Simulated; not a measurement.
# Timings for HfRe3Rh2Au2: PBE and r²SCAN

The system is a crystal of composition HfRe3Rh2Au2. A run at the r²SCAN level (8 atoms, 12×12×2 k mesh) took 88 s, on 1 thread of an Arm Neoverse V2. Every run below took under five minutes.

Cell: 8 atoms, space group P4/mmm, edges of 2.826, 2.826 and 15.987 Å, angles of 90°, 15.96 Å³ per atom. Single points with forces and stress, run with an electronic-structure code. Settings: no spin polarisation. Hardware for each run: 1 thread of an Arm Neoverse V2.

| Method | Basis | k mesh | Gap (eV) | Pressure (GPa) | Largest force (eV/Å) | Wall time |
| --- | --- | --- | --- | --- | --- | --- |
| PBE | PAW, 420 eV | 8×8×2 | none | 0.3 | 0.043 | 18 s |
| r²SCAN | PAW, 500 eV | 12×12×2 | none | −5.1 | 0.148 | 88 s |

No cost ratio is given, since the runs differ in settings.

The r²SCAN run was launched with `dft run input.yaml --threads 1 --pin off --max-ram 2560MiB --backend cpu --events-out ev --progress --plain --runs-dir out`.

Each time is the wall time of a single run on a host shared with other jobs, which makes it rough. The program was a development build of December 2026, and later builds may differ in speed. The results hold for the settings shown, and need not be converged.
